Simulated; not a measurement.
# Ca3Si: results and run times by method

Ca3Si has 4 atoms, and is taken here with a charge of −1 and with spin multiplicity 2. A run at the PBE0-D4/def2-TZVPD level (151 basis functions) needed 11 s, on 4 threads of an Arm Neoverse V1, building on an earlier run. Every run below took under a minute.

Neighbour distances: Ca–Ca 3.66 to 3.67 Å, Ca–Si 2.71 Å. Single points, computed with an electronic-structure code. Settings: def2-TZVPD (151 functions); unrestricted; no search from other starts; started from an earlier run. Hardware for each run: 4 threads of an Arm Neoverse V1.
- PBE-D4: 12 s; energy −2321.45001 hartree
- r²SCAN-D4: 35 s; energy −2322.10517 hartree
- PBE0-D4: 11 s; energy −2321.59890 hartree

No ratio to PBE-D4 is drawn for r²SCAN-D4 or PBE0-D4, because of a start from an earlier run. The highest filled level lies above zero in at least one run, where the extra charge is then held only by the finite basis. ⟨S²⟩ of the unrestricted determinant reaches 1.26, against 0.75 for a pure spin state.

The PBE0-D4 run was launched with `dft run in.yaml --threads 4 --pin off --events-out ev --progress --plain --max-ram 3916MiB`.

Each time is the wall time of a single run on a host shared with other jobs, which makes it rough. The times of the program are those of a development build of December 2026. The results hold for the settings shown, and need not be converged.
